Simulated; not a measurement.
# The cost of calculations on CHNaSb

CHNaSb (SMILES [Na][CH]=[Sb]) has 4 atoms, and is taken here as neutral and with spin multiplicity 2. A run at the r²SCAN-D4/def2-SVP level (60 basis functions) needed 5.4 s, on 1 thread of an Arm Neoverse V1. Every run below took under ten seconds.

Neighbour distances: C–Sb 1.94 Å, Na–C 2.36 Å, C–H 1.09 Å. Single points, run with an electronic-structure code. Settings: unrestricted. Each run used 1 thread of an Arm Neoverse V1.
- r²SCAN-D4 (def2-SVP, 60 functions; no search from other starts; core potential): 5.4 s; energy −441.11686 hartree
- HF (STO-3G, 42 functions): 2.2 s; energy −6449.09504 hartree

No ratio is drawn from the two times, since the runs differ in settings. ⟨S²⟩ of the unrestricted determinant reaches 1.40, against 0.75 for a pure spin state.

The r²SCAN-D4/def2-SVP run was launched with `dft run input.yaml --threads 1 --pin off --max-ram 2610MiB --events-out events.jsonl --progress --plain --runs-dir runs`.

Each time is the wall time of a single run on a shared host, where other jobs can slow it. The program was a development build of December 2026, and later builds may differ in speed. Unless noted, its times include a search for a lower state from other starts. The results hold for the settings shown, and need not be converged.
